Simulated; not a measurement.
How long does r²SCAN take for FeBr2?

The system is a crystal of composition FeBr2. A run at the r²SCAN+U level (3 atoms, 6×6×3 k mesh) finished in 10 s, on 1 thread of an Intel Xeon Platinum 8259CL (Cascade Lake). Every run below took under five minutes.

Starting cell: 3 atoms, space group P-3m1, edges of 3.772, 3.772 and 6.223 Å, angles of 90°, 90° and 120°, 25.56 Å³ per atom. Relaxation of cell and atoms, computed with an electronic-structure code. Further output: populations. Settings: plane waves to 420 eV with PAW; a 6×6×4 k mesh; spin-polarised. PBE took 76 s on 1 thread of an Intel Xeon at 2.5 GHz (Skylake/Cascade Lake). Result: relaxed volume 27.37 Å³/atom, no gap, net moment 4.00 μB.

Another cell: 3 atoms, space group P-3m1, edges of 3.788, 3.788 and 6.249 Å, angles of 90°, 90° and 120°, 25.88 Å³ per atom. Single point with forces, stress and fields on a grid, run with an electronic-structure code. Settings: plane waves to 500 eV with PAW; a 6×6×3 k mesh; no spin polarisation. r²SCAN+U (U = 4.91 eV on Br) took 10 s on 1 thread of an Intel Xeon Platinum 8259CL (Cascade Lake). Result: gap 1.52 eV, pressure −7.5 GPa, largest force 1.652 eV/Å.

The forces show that the atoms are well away from equilibrium.

The r²SCAN+U run was launched with:
    dft run input.yaml --threads 1 --pin off --max-ram 2560MiB --backend cpu --events-out ev --progress --plain --runs-dir out

Times are wall-clock times, each measured once on a shared host, where other jobs can slow it. The program was a development build of December 2026, and later builds may differ in speed. With spin, its times can include a search for a lower state. Gaps are read on the k mesh, which can miss the band edges. Results belong to these settings; their convergence is not shown here.
